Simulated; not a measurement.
# What r²SCAN and PBE0 cost for CsLuCdTe3

The system is a crystal of composition CsLuCdTe3. A run at the PBE0 level (12 atoms, 4×4×2 k mesh) needed 4.5 min, on 4 threads of an AMD EPYC 9R45 (Zen 5). Every run below took under five minutes.

Cell: 12 atoms, space group Cmcm, edges of 8.844, 8.844 and 11.756 Å, angles of 90°, 90° and 150.7°, 37.52 Å³ per atom. Single points with forces, stress, DOS, Bader charges, populations and fields on a grid, run with an electronic-structure code. Settings: no spin polarisation. Each run used 4 threads of an AMD EPYC 9R45 (Zen 5).

| Method | Basis | k mesh | Gap (eV) | Pressure (GPa) | Largest force (eV/Å) | Wall time | Notes |
| --- | --- | --- | --- | --- | --- | --- | --- |
| r²SCAN | PAW (an earlier set), 500 eV | 8×8×4 | 1.91 | 0.0 | 0.005 | 95 s | also bands on a path |
| PBE0 | PAW (an earlier set), 420 eV | 4×4×2 | 2.92 | 0.1 | 0.018 | 4.5 min |  |

No ratio is drawn from the two times, since the runs differ in settings.

Starting cell: 12 atoms, space group Cmcm, edges of 8.709, 8.709 and 11.672 Å, angles of 90°, 90° and 150.4°, 36.40 Å³ per atom. Relaxation of cell and atoms, computed with an electronic-structure code. Settings: plane waves to 500 eV with PAW (an earlier set); a 6×6×2 k mesh; no spin polarisation. r²SCAN took 1.7 min on 4 threads of an AMD EPYC 9R45 (Zen 5). Result: relaxed volume 37.52 Å³/atom, gap 1.91 eV.

The PBE0 run was launched with `dft run input.yaml --threads 4 --pin off --max-ram 10240MiB --backend cpu --events-out ev --progress --plain --runs-dir out`.

Times are wall-clock times, each measured once on a shared host, where other jobs can slow it. The times of the program are those of a development build of December 2026. Gaps are read on the k mesh, which can miss the band edges. Results belong to these settings; their convergence is not shown here.
